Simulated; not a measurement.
# Mg2Br2: results and run times by method

Mg2Br2 has 4 atoms, and is taken here with a charge of +1 and with spin multiplicity 2. A run at the CCSD(T)/def2-SVP level (100 basis functions) finished in 12 s, on 4 threads of an Intel Xeon 6975P-C (Granite Rapids), building on an earlier run. Every run below took under a minute.

Neighbour distances: Mg–Br 2.31 to 2.66 Å. Single points, run with an electronic-structure code. Settings: unrestricted; no search from other starts; started from an earlier run. Each run used 4 threads of an Intel Xeon 6975P-C (Granite Rapids).

| Method | Basis | Energy (hartree) | Correlation energy (hartree) | Wall time | Notes |
| --- | --- | --- | --- | --- | --- |
| PBE-D4 | def2-TZVP (160 functions) | −5547.35030 | – | 1.4 s | also forces |
| r²SCAN-D4 | def2-TZVP (160 functions) | −5548.29367 | – | 2.8 s |  |
| CAM-B3LYP-D4 | def2-TZVP (160 functions) | −5548.62359 | – | 2.6 s |  |
| PBE0-D4 | def2-TZVP (160 functions) | −5547.56957 | – | 2.3 s |  |
| ωB97X-V | def2-TZVP (160 functions) | −5547.82574 | – | 5.5 s |  |
| CCSD(T) | def2-SVP (100 functions) | −5543.75249 | −0.51741 | 12 s | 20 frozen orbitals |

No ratio to PBE-D4/def2-TZVP is drawn for the higher levels, since the runs differ in settings.

The CCSD(T)/def2-SVP run was launched with `dft run in.yaml --threads 4 --pin off --events-out ev --progress --plain --max-ram 3916MiB`.

Times are wall-clock times, each measured once on a shared host, where other jobs can slow it. The times of the program are those of a development build of December 2026. Results belong to these settings; their convergence is not shown here.
